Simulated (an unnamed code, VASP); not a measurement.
What PBE and r²SCAN cost for Li7Nb8O24

The system is a supercell of composition Li7Nb8O24 with a charge of −1 per cell. A run at the r²SCAN level (39 atoms, 1×1×1 k mesh) finished in 8.0 min in VASP, with 1 MPI rank on an Intel Xeon Platinum 8488C (Sapphire Rapids).

Starting cell: 39 atoms, edges of 7.598 Å, angles of 86.2°, 11.17 Å³ per atom. Relaxation of the atoms, computed with the unnamed code. Further output: fields on a grid. Settings: plane waves to 420 eV with PAW; a 2×2×2 shifted k mesh; no spin polarisation; PBE. Result: gap 3.47 eV.

Another structure of this composition: 39 atoms, edges of 7.843 Å, angles of 85.4°, 12.25 Å³ per atom. Single point with forces and stress, run with VASP 6.6.1. Settings: plane waves to 520 eV with PAW (Li_sv, Nb_sv, O); a 1×1×1 k mesh; no spin polarisation. r²SCAN took 8.0 min with 1 MPI rank on an Intel Xeon Platinum 8488C (Sapphire Rapids). Result: largest force 1.393 eV/Å.

The forces show that the atoms are well away from equilibrium. The time of r²SCAN includes a first step with PBE, which took 2.1 min.

Each step of the r²SCAN run was launched with:
    mpirun -np 1 vasp_gam > vasp.out

Each time is the wall time of a single run on a host shared with other jobs, which makes it rough. The unnamed code was a development build of December 2026. Gaps lie between the cell's highest filled and lowest empty level on the k mesh. The 1×1×1 mesh is coarse, and a denser one would cost more. Results belong to these settings; their convergence is not shown here.
